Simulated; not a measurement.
# How long does CCSD(T) take for C3H5ClN2Si?

C3H5ClN2Si (SMILES [SiH3]c1cn[nH]c1Cl) has 12 atoms, and is taken here as neutral and with spin multiplicity 1. A run at the CCSD(T)/def2-SVP level (131 basis functions) took 32 s, on 2 threads of an Arm Neoverse V2.

Neighbour distances include: C–Cl 1.72 Å, Si–C 1.86 Å, N–N 1.34 Å, C–N 1.33 to 1.36 Å. Single points, run with an electronic-structure code. Hardware for each run: 2 threads of an Arm Neoverse V2.

| Method | Basis | Energy (hartree) | Correlation energy (hartree) | Wall time | Notes |
| --- | --- | --- | --- | --- | --- |
| MP2 | def2-TZVPP (309 functions) | −975.10780 | −1.19252 | 14 s | 15 frozen orbitals |
| CCSD(T) | def2-SVP (131 functions) | −974.43951 | −1.03973 | 32 s | 15 frozen orbitals |

No ratio is drawn from the two times, since the runs differ in settings.

Another geometry was used too. Neighbour distances include: C–Cl 1.70 Å, Si–C 1.87 Å, N–N 1.33 Å, C–N 1.31 to 1.35 Å. Single point, computed with an electronic-structure code. Settings: def2-SVP (131 functions); no search from other starts. r²SCAN-D4 took 3.9 s on 2 threads of an Arm Neoverse V2. Result: energy −975.91513 hartree, HOMO–LUMO gap 5.49 eV.

The CCSD(T)/def2-SVP run was launched with `dft run input.yaml --threads 2 --pin off --max-ram 5220MiB --events-out events.jsonl --progress --plain --runs-dir runs`.

Times are wall-clock times, each measured once on a shared host, where other jobs can slow it. The program was a development build of December 2026, and later builds may differ in speed. Unless noted, its times include a search for a lower state from other starts. The results hold for the settings shown, and need not be converged.
